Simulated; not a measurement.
# What PBE and CCSD(T) cost for CuB6

CuB6 has 7 atoms, and is taken here with a charge of −1 and with spin multiplicity 1. A run at the CCSD(T)/def2-TZVPD level (270 basis functions) finished in 12 min, on 4 threads of an Intel Xeon Platinum 8259CL (Cascade Lake), building on an earlier run.

Neighbour distances: Cu–B 1.89 to 2.21 Å, B–B 1.52 to 1.89 Å. Single points, computed with an electronic-structure code. Settings: no search from other starts. Each one ran with 4 threads of an Intel Xeon Platinum 8259CL (Cascade Lake).

| Method | Basis | Energy (hartree) | Correlation energy (hartree) | HOMO–LUMO gap (eV) | Wall time | Notes |
| --- | --- | --- | --- | --- | --- | --- |
| PBE-D4 | def2-TZVPD (270 functions) | −1789.06492 | – | 0.68 | 6.5 s | started from an earlier run |
| r²SCAN-D4 | def2-TZVPD (270 functions) | −1789.41314 | – | 0.79 | 11 s | started from an earlier run |
| HF | 6-31G (81 functions) | −1786.37117 | – | 5.79 | 1.4 s |  |
| LC-ωPBE | def2-TZVPD (270 functions) | −1789.09523 | – | 5.71 | 24 s | started from an earlier run |
| PBE0-D4 | def2-TZVPD (270 functions) | −1789.05911 | – | 1.98 | 13 s | started from an earlier run |
| r²SCAN0-D4 | def2-TZVPD (270 functions) | −1789.32930 | – | 2.06 | 14 s | started from an earlier run |
| RPA@PBE | def2-TZVPD (270 functions) | −1788.26201 | −1.56963 | – | 15 s | 15 frozen orbitals; started from an earlier run |
| CCSD(T) | def2-TZVPD (270 functions) | −1787.89273 | −1.09642 | – | 12 min | 15 frozen orbitals; started from an earlier run |

No ratio to PBE-D4/def2-TZVPD is drawn for the higher levels, because of a start from an earlier run.

The CCSD(T)/def2-TZVPD run was launched with `dft run in.yaml --threads 4 --pin off --events-out ev --progress --plain --max-ram 4787MiB`.

Times are wall-clock times, each measured once on a host shared with other jobs, which makes it rough. The times of the program are those of a development build of December 2026. The results hold for the settings shown, and need not be converged.
